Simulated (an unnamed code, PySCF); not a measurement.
# C5H5F at 7 levels of theory: results, times and hardware

C5H5F (SMILES C#CC1(F)CC1) has 11 atoms, and is taken here as neutral and with spin multiplicity 1.

Neighbour distances: C–F 1.36 Å, C–C 1.21 to 1.50 Å, C–H 1.07 to 1.09 Å. NMR calculations, computed with PySCF 2.14.0 (with in-house routines). Settings: pcSseg-2 (286 functions); density fitting.

| Method | Mean C shielding (ppm) | Mean H shielding (ppm) | HOMO–LUMO gap (eV) | Wall time | Hardware |
| --- | --- | --- | --- | --- | --- |
| BLYP | 119.4 | 30.01 | 5.41 | 46 s | 1 thread, Arm Neoverse V1 |
| PBE | 123.1 | 29.82 | 5.41 | 46 s | 1 thread, Arm Neoverse V1 |
| B3LYP | 124.0 | 30.02 | 7.20 | 31 s | 1 thread, Arm Neoverse V1 |
| PBE0 | 128.7 | 29.89 | 7.65 | 36 s | 1 thread, Arm Neoverse V2 |

With matching settings and hardware, B3LYP took about 0.67 times as long as PBE. A ratio under one can come from fewer iterations or a quieter host. No ratio to PBE is drawn for PBE0, since the runs differ in hardware.

Neighbour distances: C–F 1.36 Å, C–C 1.21 to 1.50 Å, C–H 1.07 to 1.09 Å. Single points, computed with the unnamed code. Hardware for each run: 2 threads of an Arm Neoverse N1.

| Method | Basis | Energy (hartree) | Correlation energy (hartree) | Notes |
| --- | --- | --- | --- | --- |
| MP2 | def2-TZVPP (256 functions) | −292.73277 | −1.04068 | 6 frozen orbitals |
| CCSD(T) | def2-SVP (109 functions) | −292.26348 | −0.90874 | 6 frozen orbitals |

Another geometry was used too. Neighbour distances: C–F 1.38 Å, C–C 1.20 to 1.50 Å, C–H 1.05 to 1.08 Å. Single point, computed with the unnamed code. Settings: def2-SVP (109 functions); no search from other starts. r²SCAN-D4 result: energy −292.88543 hartree, HOMO–LUMO gap 6.13 eV.

The MP2/def2-TZVPP run was launched with `dft run input.yaml --threads 2 --pin off --max-ram 5220MiB --events-out events.jsonl --progress --plain --runs-dir runs`.

Each time is the wall time of a single run on a shared host, where other jobs can slow it. The unnamed code was a development build of December 2026. Results belong to these settings; their convergence is not shown here.
